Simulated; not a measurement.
The cost of calculations on CH4BIMg

CH4BIMg has 8 atoms, and is taken here as neutral and with spin multiplicity 1. A run at the CCSD(T)/def2-SVP level (92 basis functions) needed 41 s, on 1 thread of an AMD EPYC (Zen 3). Every run below took under a minute.

Neighbour distances include: Mg–I 2.95 Å, B–I 2.25 Å, Mg–C 2.24 Å, Mg–B 2.55 Å. Single points, computed with an electronic-structure code. Settings: core potential. Each one ran with 1 thread of an AMD EPYC (Zen 3).

Method   Basis                       Energy (hartree)  Correlation energy (hartree)  Wall time  Notes
MP2      def2-TZVPP (200 functions)  −562.18135        −0.98695                      21 s       7 frozen orbitals
CCSD(T)  def2-SVP (92 functions)     −561.48862        −0.44831                      41 s       7 frozen orbitals

No ratio is drawn from the two times, since the runs differ in settings.

Another geometry was used too. Neighbour distances include: Mg–I 2.85 Å, B–I 2.24 Å, Mg–C 2.25 Å, Mg–B 2.32 Å. Single point, computed with an electronic-structure code. Settings: def2-SVP (92 functions); no search from other starts; core potential. r²SCAN-D4 took 6.0 s on 1 thread of an AMD EPYC (Zen 3). Result: energy −563.08175 hartree.

The CCSD(T)/def2-SVP run was launched with:
    dft run input.yaml --threads 1 --pin off --max-ram 2610MiB --events-out events.jsonl --progress --plain --runs-dir runs

Times are wall-clock times, each measured once on a shared host, where other jobs can slow it. The program was a development build of December 2026, and later builds may differ in speed. Unless noted, its times include a search for a lower state from other starts. The results hold for the settings shown, and need not be converged.
